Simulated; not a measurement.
# How long does HSE06 take for Hf31VO64?

The system is a supercell of composition Hf31VO64 with a charge of −1 per cell. A run at the HSE06 level (96 atoms, 1×1×1 shifted k mesh) took 96 s, on one NVIDIA GB300 GPU and 8 threads of an Arm Neoverse V2.

Cell: 96 atoms, edges of 10.457, 10.035 and 10.083 Å, angles of 90°, 11.02 Å³ per atom. Single point with forces, populations and analysis of states, computed with an electronic-structure code. Settings: plane waves to 420 eV with PAW; a 1×1×1 shifted k mesh; no spin polarisation; symmetry off. HSE06 took 96 s on one NVIDIA GB300 GPU and 8 threads of an Arm Neoverse V2. Result: gap 2.96 eV, largest force 0.355 eV/Å.

Starting cell: 96 atoms, edges of 10.457, 10.035 and 10.083 Å, angles of 90°, 11.02 Å³ per atom. Its atoms' positions may differ from those above. Relaxation of the atoms, run with an electronic-structure code. Further output: populations. Settings: plane waves to 420 eV with PAW; a 1×1×1 shifted k mesh; spin-polarised; symmetry off. PBEsol took 18 s on one NVIDIA GB300 GPU and 8 threads of an Arm Neoverse V2. Result: gap 0.95 eV, net moment 2.00 μB.

The HSE06 run was launched with `dft run in.yaml --threads 8 --pin off --max-ram 118750MiB --runs-dir r --events-out ev --progress --plain --backend cuda --devices 0,`.

Times are wall-clock times, each measured once on a shared host, where other jobs can slow it. Other jobs may have used the GPU too. The times of the program are those of a development build of December 2026. With spin, its times can include a search for a lower state. Gaps lie between the cell's highest filled and lowest empty level on the k mesh. Results belong to these settings; their convergence is not shown here.
